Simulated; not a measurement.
# Timings for Si2HClF2: HF and r²SCAN

Si2HClF2 (SMILES F[SiH]=[Si](F)Cl) has 6 atoms, and is taken here as neutral and with spin multiplicity 1. A run at the r²SCAN-D4/def2-SVP level (87 basis functions) finished in 6.0 s, on 1 thread of an AMD EPYC (Zen 3). Every run below took under ten seconds.

Neighbour distances: Si–Cl 2.03 Å, Si–Si 2.23 Å, Si–F 1.62 Å, Si–H 1.47 Å. Single points, run with an electronic-structure code. Each one ran with 1 thread of an AMD EPYC (Zen 3).
- r²SCAN-D4 (def2-SVP, 87 functions; no search from other starts): 6.0 s; energy −1238.90869 hartree, HOMO–LUMO gap 2.11 eV
- HF (STO-3G, 38 functions): 0.91 s; energy −1222.46007 hartree

No ratio is drawn from the two times, since the runs differ in settings.

The r²SCAN-D4/def2-SVP run was launched with `dft run input.yaml --threads 1 --pin off --max-ram 2610MiB --events-out events.jsonl --progress --plain --runs-dir runs`.

Times are wall-clock times, each measured once on a shared host, where other jobs can slow it. The times of the program are those of a development build of December 2026. Unless noted, its times include a search for a lower state from other starts. Results belong to these settings; their convergence is not shown here.
